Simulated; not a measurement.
# B15N16H at 4 levels of theory: results, times and hardware

The system is a supercell of composition B15N16H. A run at the HSE06 level (32 atoms, 1×1×1 shifted k mesh) took 33 s, on one NVIDIA H100 GPU and 2 threads of an AMD EPYC 7R13 (Zen 3), building on an earlier run.

Cell: 32 atoms, edges of 6.277 Å, angles of 109.5°, 5.95 Å³ per atom. Single points with forces, computed with an electronic-structure code. Settings: a 1×1×1 shifted k mesh; spin-polarised; total moment held. Hardware for each run: one NVIDIA H100 GPU and 2 threads of an AMD EPYC 7R13 (Zen 3).

| Method | Basis | Gap (eV) | Largest force (eV/Å) | Net moment (μB) | Wall time | Notes |
| --- | --- | --- | --- | --- | --- | --- |
| LDA | PAW (an earlier set), 420 eV | 0.79 | 0.487 | 2.00 | 6.5 s |  |
| PBE | PAW (an earlier set), 550 eV | 1.02 | 0.036 | 2.00 | 14 s |  |
| r²SCAN | PAW (an earlier set), 500 eV | 1.48 | 0.427 | 2.00 | 9.7 s |  |
| HSE06 | PAW (an earlier set), 420 eV | 2.28 | 0.456 | 2.00 | 33 s | started from an earlier run; also populations, field gradients and analysis of states |

No ratio to PBE is drawn for r²SCAN or HSE06, since the runs differ in settings. From LDA to HSE06 the gap goes from 0.79 to 2.28 eV. At one k point in this cell, the results of HSE06 may be off.

Each time is the wall time of a single run on a shared host, where other jobs can slow it. Other jobs may have used the GPU too. The times of the program are those of a development build of December 2026. With spin, its times can include a search for a lower state. Gaps lie between the cell's highest filled and lowest empty level on the k mesh. The 1×1×1 mesh is coarse, and a denser one would cost more. The results hold for the settings shown, and need not be converged.
